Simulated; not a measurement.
How long does HSE06 take for Ca32SbF63?

The system is a supercell of composition Ca32SbF63 with a charge of +1 per cell. A run at the HSE06 level (96 atoms, 1×1×1 shifted k mesh) took 1.8 min, on one NVIDIA GB300 GPU and 8 threads of an Arm Neoverse V2. Every run below took under five minutes.

Cell: 96 atoms, edges of 10.843 Å, angles of 90°, 13.28 Å³ per atom. Single point with forces, populations and analysis of states, run with an electronic-structure code. Settings: plane waves to 420 eV with PAW; a 1×1×1 shifted k mesh; spin-polarised; symmetry off. HSE06 took 1.8 min on one NVIDIA GB300 GPU and 8 threads of an Arm Neoverse V2. Result: gap 2.83 eV, largest force 0.016 eV/Å, net moment 3.00 μB.

Starting cell: 96 atoms, edges of 10.843 Å, angles of 90°, 13.28 Å³ per atom. Its atoms' positions may differ from those above. Relaxation of the atoms, run with an electronic-structure code. Further output: populations. Settings: plane waves to 420 eV with PAW; a 1×1×1 shifted k mesh; spin-polarised; symmetry off. PBEsol took 13 s on one NVIDIA GB300 GPU and 8 threads of an Arm Neoverse V2. Result: gap 1.40 eV, net moment 3.00 μB.

The HSE06 run was launched with:
    dft run in.yaml --threads 8 --pin off --max-ram 118750MiB --runs-dir r --events-out ev --progress --plain --backend cuda --devices 0,

Each time is the wall time of a single run on a shared host, where other jobs can slow it. Other jobs may have used the GPU too. The program was a development build of December 2026, and later builds may differ in speed. With spin, its times can include a search for a lower state. Gaps lie between the cell's highest filled and lowest empty level on the k mesh. The results hold for the settings shown, and need not be converged.
